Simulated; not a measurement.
# How long does PBE0 take for Ge19H28?

Ge19H28 has 47 atoms, and is taken here as neutral and with spin multiplicity 3, which need not be its ground state. A run at the PBE0-D4/def2-TZVP level (1080 basis functions) needed 69 s, on one NVIDIA H100 GPU and 11 threads of an AMD EPYC 7R13 (Zen 3).

Neighbour distances: Ge–Ge 2.45 Å, Ge–H 1.56 Å. Single points, computed with an electronic-structure code. Settings: def2-TZVP (1080 functions); unrestricted; no search from other starts; density fitting. Each one ran with one NVIDIA H100 GPU and 11 threads of an AMD EPYC 7R13 (Zen 3).

| Method | Energy (hartree) | Wall time | Notes |
| --- | --- | --- | --- |
| PBE-D4 | −39474.24488 | 17 s | started from an earlier run |
| PBE0-D4 | −39475.28428 | 69 s |  |

No cost ratio is given, since the runs differ in settings.

The PBE0-D4 run was launched with `dft run in.yaml --threads 11 --pin off --events-out ev --progress --plain --max-ram 110592MiB --backend cuda --devices 0, --max-vram 75GiB`.

Times are wall-clock times, each measured once on a shared host, where other jobs can slow it. The program was a development build of December 2026, and later builds may differ in speed. The results hold for the settings shown, and need not be converged.
